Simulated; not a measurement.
# The cost of calculations on C6H9AlO

C6H9AlO has 17 atoms, and is taken here as neutral and with spin multiplicity 1. A run at the r²SCAN-D4/def2-SVP level (161 basis functions) took 2.4 s, on 4 threads of an Arm Neoverse V2.

Neighbour distances include: Al–O 1.93 Å, Al–C 2.04 to 2.39 Å, C–O 1.36 to 1.38 Å, C–C 1.35 to 1.49 Å. Single points, computed with an electronic-structure code. Each run used 4 threads of an Arm Neoverse V2.
- r²SCAN-D4 (def2-SVP, 161 functions; no search from other starts): 2.4 s; energy −551.16684 hartree
- HF (STO-3G, 53 functions): 0.20 s; energy −542.53589 hartree

No ratio is drawn from the two times, since the runs differ in settings.

The r²SCAN-D4/def2-SVP run was launched with `dft run input.yaml --threads 4 --pin off --max-ram 7830MiB --events-out events.jsonl --progress --plain --runs-dir runs`.

Each time is the wall time of a single run on a host shared with other jobs, which makes it rough. The program was a development build of December 2026, and later builds may differ in speed. Unless noted, its times include a search for a lower state from other starts. Results belong to these settings; their convergence is not shown here.
